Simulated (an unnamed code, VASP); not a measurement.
# Timings for Ga16As10P6: HSE06

The system is an interface cell of composition Ga16As10P6. A run at the HSE06 level (32 atoms, 4×4×1 k mesh) took 56 s in the unnamed code, on one NVIDIA GB300 GPU and 8 threads of an Arm Neoverse V2.

Cell: 32 atoms, edges of 4.002, 4.002 and 43.939 Å, angles of 90°. Single point with forces, populations and analysis of states, computed with the unnamed code. Settings: plane waves to 420 eV with PAW; a 4×4×1 k mesh; no spin polarisation. HSE06 took 56 s on one NVIDIA GB300 GPU and 8 threads of an Arm Neoverse V2. Result: gap 1.56 eV, largest force 0.020 eV/Å.

Another structure of this composition: 32 atoms, edges of 4.002, 4.002 and 44.117 Å, angles of 90°. Single point with forces and stress, run with VASP 6.6.1. Settings: plane waves to 400 eV with PAW (As, Ga_d, P); a 6×6×1 k mesh; no spin polarisation; PBEsol. Result: gap 0.67 eV, largest force 0.048 eV/Å.

Each time is the wall time of a single run on a shared host, where other jobs can slow it. Other jobs may have used the GPU too. The unnamed code was a development build of December 2026, and later builds may differ in speed. Gaps lie between the cell's highest filled and lowest empty level on the k mesh. Results belong to these settings; their convergence is not shown here.
